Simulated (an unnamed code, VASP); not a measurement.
The cost of calculations on NiAl

The system is a crystal of composition NiAl.

Cell: 2 atoms, space group C2/m, edges of 2.690, 2.690 and 4.111 Å, angles of 106.4°, 106.4° and 62.4°, 12.45 Å³ per atom. Single points with forces and stress, computed with the unnamed code.

Method   Basis        k mesh    Gap (eV)  Pressure (GPa)  Wall time  Hardware                                                Notes
PBE      PAW, 420 eV  18×18×12  none      1.9             29 s       1 thread, AMD EPYC 7R43 (Zen 3)                         no spin polarisation; also populations and fields on a grid
r²SCAN   PAW, 500 eV  18×18×12  none      −2.9            54 s       1 thread, AMD EPYC 7R43 (Zen 3)                         no spin polarisation
PBEsol0  PAW, 420 eV  6×6×4     none      −6.5            45 s       2 threads, Intel Xeon Platinum 8488C (Sapphire Rapids)  spin-polarised
PBEsol0  PAW, 420 eV  6×6×4     none      −6.5            68 s       1 × NVIDIA H100 + 2 threads, AMD EPYC 7R13 (Zen 3)      spin-polarised; also fields on a grid

No ratio to PBE is drawn for r²SCAN, PBEsol0 (CPU) or PBEsol0 (GPU), since the runs differ in hardware or settings.

The starting cell is the same as above. Relaxations of cell and atoms, computed with the unnamed code. Settings: no spin polarisation. Each one ran with 1 thread of an Arm Neoverse V2.

Method  Basis        k mesh    Relaxed volume (Å³/atom)  Gap (eV)  Wall time  Notes
PBE     PAW, 420 eV  18×18×12  12.60                     none      2.3 min    also fields on a grid
r²SCAN  PAW, 500 eV  24×24×14  12.20                     none      13 min

No cost ratio is given, since the runs differ in settings.

The cell is the same as at the start above. Single points with forces, stress and populations, run with VASP 6.6.1. Settings: plane waves to 520 eV with PAW (Al, Ni); spin-polarised.

Method  k mesh   Gap (eV)  Pressure (GPa)
LDA     11×11×7  none      −7.7
r²SCAN  11×11×7  none      −3.1
PBE0    6×6×4    none      −3.0

Each step of the PBE0 run was launched with:
    mpirun -np 1 vasp_std > vasp.out

Times are wall-clock times, each measured once on a host shared with other jobs, which makes it rough. Other jobs may have used the GPU too. The unnamed code was a development build of December 2026, and later builds may differ in speed. With spin, its times can include a search for a lower state. Some runs may not have reached the lowest state. The results hold for the settings shown, and need not be converged.
